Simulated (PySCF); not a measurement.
# Pr2H4O5 at 4 levels of theory: results, times and hardware

Pr2H4O5 has 11 atoms, and is taken here as neutral and with spin multiplicity 1. A run at the TPSSh level (156 basis functions) finished in 19 s in PySCF, on 4 threads of an Intel Xeon 6975P-C (Granite Rapids), building on an earlier run. Every run below took under a minute.

Neighbour distances: Pr–Pr 4.32 Å, Pr–O 2.16 Å, O–H 0.96 Å. Single points with forces, computed with PySCF 2.14.0. Settings: Pr lcecp-1-SVP with ECP48, O def2-SVP, H def2-SVP (156 functions); density fitting; 2 f electrons in the core, outside the multiplicity; started from an earlier run. Hardware for each run: 4 threads of an Intel Xeon 6975P-C (Granite Rapids).

| Method | Energy (hartree) | HOMO–LUMO gap (eV) | Dipole (D) | Wall time |
| --- | --- | --- | --- | --- |
| PBE | −443.97942 | 3.33 | 0.03 | 12 s |
| revPBE | −444.29668 | 3.39 | 0.03 | 12 s |
| TPSS | −444.38895 | 3.63 | 0.03 | 18 s |
| TPSSh | −444.32627 | 4.47 | 0.03 | 19 s |

No ratio to PBE is drawn for TPSS or TPSSh, because of a start from an earlier run.

The TPSSh run was launched with `OMP_NUM_THREADS=4 python run.py`.

Times are wall-clock times, each measured once on a shared host, where other jobs can slow it. The results hold for the settings shown, and need not be converged.
